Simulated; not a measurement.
# BSiTeF at 2 levels of theory: results, times and hardware

BSiTeF (SMILES FB([Si])[Te]) has 4 atoms, and is taken here as neutral and with spin multiplicity 3, which need not be its ground state. A run at the r²SCAN-D4/def2-SVP level (72 basis functions) took 7.5 s, on 1 thread of an Intel Xeon at 2.5 GHz (Skylake/Cascade Lake). Every run below took under a minute.

Neighbour distances: B–Te 2.07 Å, B–Si 1.92 Å, B–F 1.35 Å. Single points, run with an electronic-structure code. Settings: unrestricted. Each one ran with 1 thread of an Intel Xeon at 2.5 GHz (Skylake/Cascade Lake).

| Method | Basis | Energy (hartree) | Wall time | Notes |
| --- | --- | --- | --- | --- |
| r²SCAN-D4 | def2-SVP (72 functions) | −682.00723 | 7.5 s | no search from other starts; core potential |
| HF | STO-3G (46 functions) | −6955.11264 | 13 s |  |

No ratio is drawn from the two times, since the runs differ in settings.

The r²SCAN-D4/def2-SVP run was launched with `dft run input.yaml --threads 1 --pin off --max-ram 2610MiB --events-out events.jsonl --progress --plain --runs-dir runs`.

Times are wall-clock times, each measured once on a shared host, where other jobs can slow it. The times of the program are those of a development build of December 2026. Unless noted, its times include a search for a lower state from other starts. The results hold for the settings shown, and need not be converged.
